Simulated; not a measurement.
# What PBEsol and r²SCAN cost for Hg2As3Br

The system is a crystal of composition Hg2As3Br. A relaxation of cell and atoms at the r²SCAN+rVV10 level (6 atoms, 8×8×2 k mesh) needed 4.8 min, on 2 threads of an Intel Xeon at 2.7 GHz.

Starting cell: 6 atoms, space group Cm, edges of 3.765, 3.765 and 12.044 Å, angles of 81.1°, 81.1° and 60°, 24.25 Å³ per atom. Relaxation of cell and atoms, computed with an electronic-structure code. Settings: plane waves to 500 eV with PAW; an 8×8×2 k mesh; no spin polarisation. r²SCAN+rVV10 took 4.8 min on 2 threads of an Intel Xeon at 2.7 GHz. Result: relaxed volume 24.82 Å³/atom, no gap.

Starting cell: 6 atoms, space group Cm, edges of 3.792, 3.792 and 11.683 Å, angles of 91.2°, 91.2° and 69.4°, 26.21 Å³ per atom. Relaxation of cell and atoms, computed with an electronic-structure code. Settings: plane waves to 420 eV with PAW; a 6×6×2 k mesh; no spin polarisation. PBEsol took 4.5 min on 2 threads of an Intel Xeon at 2.7 GHz. Result: relaxed volume 24.25 Å³/atom, no gap.

The r²SCAN+rVV10 run was launched with `dft run input.yaml --threads 2 --pin off --max-ram 2211MiB --backend cpu --events-out ev --progress --plain --runs-dir out`.

Times are wall-clock times, each measured once on a shared host, where other jobs can slow it. The times of the program are those of a development build of December 2026. Results belong to these settings; their convergence is not shown here.
